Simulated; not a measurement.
# Timings for AlNH3O2: PBE, CCSD(T) and more

AlNH3O2 has 7 atoms, and is taken here as neutral and with spin multiplicity 2. A run at the CCSD(T)/def2-SVP level (75 basis functions) needed 14 s, on 1 thread of an Arm Neoverse V1.

Neighbour distances: Al–O 1.70 Å, Al–N 1.81 Å, O–H 0.96 Å, N–H 1.03 Å. Single points, computed with an electronic-structure code. Settings: def2-SVP (75 functions); unrestricted. Hardware for each run: 1 thread of an Arm Neoverse V1.

| Method | Energy (hartree) | Correlation energy (hartree) | Wall time | Notes |
| --- | --- | --- | --- | --- |
| PBE | −448.88640 | – | 4.2 s |  |
| SVWN5 | −446.66481 | – | 1.9 s |  |
| r²SCAN | −449.12716 | – | 8.7 s |  |
| HF | −447.69080 | – | 1.9 s |  |
| B3LYP | −449.27487 | – | 4.5 s |  |
| PBE0-D4 | −448.91822 | – | 5.4 s |  |
| ωB97M-V | −449.17328 | – | 19 s |  |
| B2PLYP | −448.95351 | – | 5.1 s | 8 frozen orbitals |
| MP2 | −448.25590 | −0.56510 | 1.7 s | 8 frozen orbitals |
| RPA@PBE | −448.53225 | −0.88122 | 6.3 s | 8 frozen orbitals |
| CCSD(T) | −448.29401 | −0.60321 | 14 s | 8 frozen orbitals |

No ratio to PBE is drawn for the higher levels, because of different settings or searches for a lower state. MP2 gives 94 % of the correlation energy of CCSD(T).

The CCSD(T) run was launched with `dft run job.yaml --threads 1 --pin off --max-ram 3480MiB --events-out events.jsonl --progress --plain --runs-dir runs`.

Each time is the wall time of a single run on a shared host, where other jobs can slow it. The times of the program are those of a development build of December 2026. Unless noted, its times include a search for a lower state from other starts. The results hold for the settings shown, and need not be converged.
